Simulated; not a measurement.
# How long does CCSD(T) take for AgNH2S?

AgNH2S (SMILES N[S][Ag]) has 5 atoms, and is taken here as neutral and with spin multiplicity 1. A run at the CCSD(T)/def2-TZVPP level (157 basis functions) finished in 4.3 min, on 1 thread of an AMD EPYC (Zen 3).

Neighbour distances: Ag–S 2.35 Å, N–S 1.73 Å, N–H 1.02 Å. Single points, computed with an electronic-structure code. Settings: core potential. Hardware for each run: 1 thread of an AMD EPYC (Zen 3).
- PBE0 (def2-TZVPD, 141 functions; also forces): 14 s; energy −600.96086 hartree, HOMO–LUMO gap 3.32 eV, dipole 2.45 D
- CCSD(T) (def2-TZVPP, 157 functions; 6 frozen orbitals): 4.3 min; energy −600.37402 hartree, correlation energy −1.08860 hartree

No cost ratio is given, since the runs differ in settings.

Another geometry was used too. Neighbour distances: Ag–S 2.34 Å, N–S 1.73 Å, N–H 1.01 Å. Single point, computed with an electronic-structure code. Settings: def2-SVP (73 functions); no search from other starts; core potential. r²SCAN-D4 took 4.8 s on 1 thread of an AMD EPYC (Zen 3). Result: energy −600.91770 hartree.

The CCSD(T)/def2-TZVPP run was launched with `dft run input.yaml --threads 1 --pin off --max-ram 2610MiB --events-out events.jsonl --progress --plain --runs-dir runs`.

Each time is the wall time of a single run on a host shared with other jobs, which makes it rough. The program was a development build of December 2026, and later builds may differ in speed. Unless noted, its times include a search for a lower state from other starts. Results belong to these settings; their convergence is not shown here.
